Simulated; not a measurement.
# How long does r²SCAN take for LuFeC2?

The system is a crystal of composition LuFeC2. A run at the r²SCAN level (4 atoms, 10×10×10 k mesh) finished in 6.2 min, on 2 threads of an Arm Neoverse N1. Every run below took under ten minutes.

Cell: 4 atoms, space group Amm2, edges of 3.454, 3.714 and 3.714 Å, angles of 74.5°, 90° and 90°, 11.48 Å³ per atom. Single points with forces and stress, computed with an electronic-structure code. Settings: spin-polarised.
- LDA (plane waves to 420 eV with PAW; 7×7×7 mesh; total moment held; also fields on a grid): 9.2 s on 2 threads of an Arm Neoverse V2; no gap, pressure −12.1 GPa, largest force 0.491 eV/Å, net moment 0.00 μB
- PBE (plane waves to 420 eV with PAW; 8×8×8 mesh): 48 s on 2 threads of an Intel Xeon at 2.7 GHz; no gap, pressure 1.2 GPa, largest force 0.470 eV/Å, net moment 1.02 μB
- r²SCAN (plane waves to 500 eV with PAW; 10×10×10 mesh; also Bader charges, populations and fields on a grid): 6.2 min on 2 threads of an Arm Neoverse N1; no gap, pressure 1.1 GPa, largest force 0.053 eV/Å, net moment 1.71 μB

No ratio to PBE is drawn for r²SCAN, since the runs differ in hardware and settings.

The r²SCAN run was launched with `dft run input.yaml --threads 2 --pin off --max-ram 4096MiB --backend cpu --events-out ev --progress --plain --runs-dir out`.

Times are wall-clock times, each measured once on a host shared with other jobs, which makes it rough. The times of the program are those of a development build of December 2026. With spin, its times can include a search for a lower state. The results hold for the settings shown, and need not be converged.
